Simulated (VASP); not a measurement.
# Timings for RbC4BiN4S4: PBE and r²SCAN

The system is a periodic cell of composition RbC4BiN4S4. A run at the r²SCAN level (28 atoms, 4×3×5 k mesh) needed 9.8 min in VASP, on one NVIDIA H100 GPU and 4 MPI ranks on an AMD EPYC 7R13 (Zen 3). Every run below took under ten minutes.

Cell: 28 atoms, space group P2_12_12, edges of 7.650, 11.240 and 6.520 Å, angles of 90°, 20.02 Å³ per atom. Single points with forces, stress and field gradients, run with VASP 6.6.1. Settings: no spin polarisation.
- PBE (plane waves to 520 eV with PAW (Bi_d, C, N, Rb_sv, S); 3×2×3 mesh): 69 s on one NVIDIA H100 GPU and 1 MPI rank on an AMD EPYC 7R13 (Zen 3); gap 2.72 eV, pressure 1.1 GPa, largest force 0.474 eV/Å
- r²SCAN (plane waves to 580 eV with PAW (Bi_d, C, N, Rb_sv, S); 4×3×5 mesh): 9.8 min on one NVIDIA H100 GPU and 4 MPI ranks on an AMD EPYC 7R13 (Zen 3); gap 2.96 eV, pressure −1.0 GPa, largest force 0.477 eV/Å

No ratio is drawn from the two times, since the runs differ in hardware and settings. The time of r²SCAN includes a first step with PBE, which took 4.9 min. A busy host probably lengthened the run of r²SCAN.

Each step of the r²SCAN run was launched with `mpirun -np 4 vasp_std > vasp.out`.

Times are wall-clock times, each measured once on a shared host, where other jobs can slow it. Other jobs may have used the GPU too. Gaps are read on the k mesh, which can miss the band edges. Results belong to these settings; their convergence is not shown here.
